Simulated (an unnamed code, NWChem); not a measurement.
# The cost of calculations on ZnF4

ZnF4 has 5 atoms, and is taken here with a charge of −2 and with spin multiplicity 1. A run at the CCSD(T)/def2-SVPD level (126 basis functions) took 15 s in the unnamed code, on 4 threads of an Arm Neoverse V2, building on an earlier run.

Neighbour distances: Zn–F 1.96 Å. Single points, computed with the unnamed code. Settings: no search from other starts; started from an earlier run. Each one ran with 4 threads of an Arm Neoverse V2.

| Method | Basis | Energy (hartree) | Correlation energy (hartree) | HOMO–LUMO gap (eV) | Wall time | Notes |
| --- | --- | --- | --- | --- | --- | --- |
| BLYP-D4 | def2-TZVPD (211 functions) | −2179.15186 | – | 3.51 | 1.9 s |  |
| PBE-D4 | def2-TZVPD (211 functions) | −2178.43690 | – | 3.53 | 1.8 s |  |
| B97M-V | def2-TZVPD (211 functions) | −2178.56371 | – | 4.03 | 6.0 s |  |
| r²SCAN-D4 | def2-TZVPD (211 functions) | −2178.89888 | – | 4.14 | 3.3 s | also forces |
| HF | def2-TZVPD (211 functions) | −2175.81193 | – | 11.33 | 1.4 s |  |
| CAM-B3LYP-D4 | def2-TZVPD (211 functions) | −2179.11957 | – | 7.49 | 3.0 s |  |
| PBE0-D4 | def2-TZVPD (211 functions) | −2178.44135 | – | 5.70 | 2.6 s |  |
| r²SCANh-D4 | def2-TZVPD (211 functions) | −2178.85888 | – | 4.95 | 3.3 s |  |
| PBE-QIDH | def2-TZVPD (211 functions) | −2178.12900 | – | – | 4.0 s | 13 frozen orbitals |
| MP2 | def2-TZVPD (211 functions) | −2177.30508 | −1.49313 | – | 2.2 s | 13 frozen orbitals |
| RPA@PBE | def2-TZVPD (211 functions) | −2177.81039 | −2.10043 | – | 4.0 s | 13 frozen orbitals |
| CCSD(T) | def2-SVPD (126 functions) | −2176.27906 | −1.16220 | – | 15 s | 13 frozen orbitals |

No ratio to PBE-D4/def2-TZVPD is drawn for the higher levels, because of different settings or a start from an earlier run. The highest filled level lies above zero in at least one run, where the extra charge is then held only by the finite basis.

Another geometry was used too. Neighbour distances: Zn–F 1.77 Å. Single points, computed with NWChem 7.3.0. Each one ran with 1 thread of an AMD EPYC 9R45 (Zen 5).

| Method | Basis | Energy (hartree) | Correlation energy (hartree) | HOMO–LUMO gap (eV) | Notes |
| --- | --- | --- | --- | --- | --- |
| PBE | 6-31G (63 functions) | −2177.75323 | – | 4.13 | also forces |
| HF | def2-SVP (87 functions) | −2174.97138 | – | 14.87 | also forces |
| PBE0 | def2-SVP (87 functions) | −2177.55603 | – | 6.78 | also forces |
| B2PLYP | def2-SVP (87 functions) | −2177.57765 | – | – | 9 frozen orbitals |
| CCSD | def2-SVP (87 functions) | −2176.07547 | −1.10409 | – | 9 frozen orbitals |

No ratio to PBE/6-31G is drawn for PBE0/def2-SVP, B2PLYP/def2-SVP or CCSD/def2-SVP, since the runs differ in settings. The highest filled level lies above zero in at least one run, where the extra charge is then held only by the finite basis.

The CCSD(T)/def2-SVPD run was launched with `dft run in.yaml --threads 4 --pin off --events-out ev --progress --plain --max-ram 3916MiB`.

Each time is the wall time of a single run on a shared host, where other jobs can slow it. The unnamed code was a development build of December 2026, and later builds may differ in speed. The results hold for the settings shown, and need not be converged.
